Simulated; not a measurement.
# Ba3CaSe4 at 2 levels of theory: results, times and hardware

The system is a crystal of composition Ba3CaSe4. A run at the r²SCAN level (8 atoms, 6×6×6 k mesh) needed 43 s, on 2 threads of an Arm Neoverse V2. Every run below took under a minute.

Cell: 8 atoms, space group I4/mmm, edges of 7.942 Å, angles of 131.6°, 131.6° and 70.9°, 34.32 Å³ per atom. Single points with forces, stress and bands on a path, run with an electronic-structure code. Settings: a 6×6×6 k mesh; no spin polarisation. Hardware for each run: 2 threads of an Arm Neoverse V2.

| Method | Basis | Gap (eV) | Pressure (GPa) | Largest force (eV/Å) | Wall time |
| --- | --- | --- | --- | --- | --- |
| PBE | PAW, 420 eV | 2.02 | 0.2 | 0.007 | 20 s |
| r²SCAN | PAW, 500 eV | 2.41 | 0.0 | 0.002 | 43 s |

No ratio is drawn from the two times, since the runs differ in settings.

The r²SCAN run was launched with `dft run input.yaml --threads 2 --pin off --max-ram 3686MiB --backend cpu --events-out ev --progress --plain --runs-dir out`.

Times are wall-clock times, each measured once on a shared host, where other jobs can slow it. The program was a development build of December 2026, and later builds may differ in speed. Gaps are read on the k mesh, which can miss the band edges. The results hold for the settings shown, and need not be converged.
